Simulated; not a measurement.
# Cr4O3 at 8 levels of theory: results, times and hardware

Cr4O3 has 7 atoms, and is taken here with a charge of +1 and with spin multiplicity 2. A run at the RPA@PBE/def2-TZVP level (273 basis functions) finished in 22 s, on 4 threads of an Intel Xeon Platinum 8259CL (Cascade Lake), building on an earlier run.

Neighbour distances: Cr–Cr 2.67 to 3.41 Å, Cr–O 1.75 to 1.93 Å. Single points, run with an electronic-structure code. Settings: unrestricted; no search from other starts. Hardware for each run: 4 threads of an Intel Xeon Platinum 8259CL (Cascade Lake).

| Method | Basis | Energy (hartree) | Correlation energy (hartree) | Wall time | Notes |
| --- | --- | --- | --- | --- | --- |
| PBE-D4 | def2-TZVP (273 functions) | −4402.49957 | – | 12 s | started from an earlier run; also forces |
| r²SCAN-D4 | def2-TZVP (273 functions) | −4403.44163 | – | 23 s | started from an earlier run |
| HF | STO-3G (87 functions) | −4350.92163 | – | 23 s |  |
| LC-ωPBE | def2-TZVP (273 functions) | −4402.69064 | – | 46 s | started from an earlier run |
| PBE0-D4 | def2-TZVP (273 functions) | −4402.52445 | – | 25 s | started from an earlier run |
| PBE-QIDH | def2-TZVP (273 functions) | −4401.85656 | – | 62 s | 23 frozen orbitals; started from an earlier run |
| MP2 | def2-TZVP (273 functions) | −4400.05686 | −2.09525 | 33 s | 23 frozen orbitals; started from an earlier run |
| RPA@PBE | def2-TZVP (273 functions) | −4400.96865 | −3.44641 | 22 s | 23 frozen orbitals; started from an earlier run |

No ratio to PBE-D4/def2-TZVP is drawn for the higher levels, since the runs differ in settings. ⟨S²⟩ of the unrestricted determinant reaches 8.68, against 0.75 for a pure spin state.

The RPA@PBE/def2-TZVP run was launched with `dft run in.yaml --threads 4 --pin off --events-out ev --progress --plain --max-ram 4787MiB`.

Each time is the wall time of a single run on a shared host, where other jobs can slow it. The times of the program are those of a development build of December 2026. Results belong to these settings; their convergence is not shown here.
